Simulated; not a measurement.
# The cost of calculations on C5H11PSi

C5H11PSi (SMILES CC1=CCP([SiH3])C1) has 18 atoms, and is taken here as neutral and with spin multiplicity 1. A run at the CCSD(T)/def2-SVP level (161 basis functions) took 42 s, on 4 threads of an Arm Neoverse V1.

Neighbour distances include: Si–P 2.27 Å, C–P 1.89 to 1.90 Å, C–C 1.35 to 1.51 Å, Si–H 1.50 Å. Single points, run with an electronic-structure code. Each run used 4 threads of an Arm Neoverse V1.
- MP2 (def2-TZVPP, 393 functions; 15 frozen orbitals): 14 s; energy −826.60747 hartree, correlation energy −1.11610 hartree
- CCSD(T) (def2-SVP, 161 functions; 15 frozen orbitals): 42 s; energy −826.09065 hartree, correlation energy −1.03064 hartree

No cost ratio is given, since the runs differ in settings.

Another geometry was used too. Neighbour distances include: Si–P 2.24 Å, C–P 1.87 Å, C–C 1.32 to 1.50 Å, Si–H 1.46 to 1.47 Å. Single point, computed with an electronic-structure code. Settings: def2-SVP (161 functions); no search from other starts. r²SCAN-D4 took 3.0 s on 4 threads of an Arm Neoverse V1. Result: energy −827.47002 hartree.

The CCSD(T)/def2-SVP run was launched with `dft run input.yaml --threads 4 --pin off --max-ram 7830MiB --events-out events.jsonl --progress --plain --runs-dir runs`.

Each time is the wall time of a single run on a host shared with other jobs, which makes it rough. The times of the program are those of a development build of December 2026. Unless noted, its times include a search for a lower state from other starts. The results hold for the settings shown, and need not be converged.
